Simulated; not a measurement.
What PBEsol and r²SCAN cost for ZrCl4

The system is a periodic cell of composition ZrCl4. A relaxation of cell and atoms at the r²SCAN+rVV10 level (10 atoms, 4×4×4 k mesh) took 4.4 min, on 4 threads of an AMD EPYC (Zen 3). Every run below took under ten minutes.

Starting cell: 10 atoms, edges of 6.699, 5.862 and 7.090 Å, angles of 90°, 90.2° and 90°, 27.84 Å³ per atom. Relaxation of cell and atoms, run with an electronic-structure code. Further output: fields on a grid. Settings: plane waves to 500 eV with PAW; a 4×4×4 k mesh; no spin polarisation. r²SCAN+rVV10 took 4.4 min on 4 threads of an AMD EPYC (Zen 3). Result: relaxed volume 25.87 Å³/atom, gap 2.40 eV.

Starting cell: 10 atoms, space group P2_1/c, edges of 5.896, 5.820 and 8.606 Å, angles of 90°, 98.7° and 90°, 29.19 Å³ per atom. Relaxation of cell and atoms, computed with an electronic-structure code. Settings: plane waves to 420 eV with PAW; a 4×4×4 k mesh; no spin polarisation. PBEsol took 5.3 min on 4 threads of an AMD EPYC (Zen 3). Result: relaxed volume 27.84 Å³/atom, gap 2.00 eV.

The r²SCAN+rVV10 run was launched with:
    dft run input.yaml --threads 4 --pin off --max-ram 4608MiB --backend cpu --events-out ev --progress --plain --runs-dir out

Times are wall-clock times, each measured once on a shared host, where other jobs can slow it. The program was a development build of December 2026, and later builds may differ in speed. Gaps are read on the k mesh, which can miss the band edges. Results belong to these settings; their convergence is not shown here.
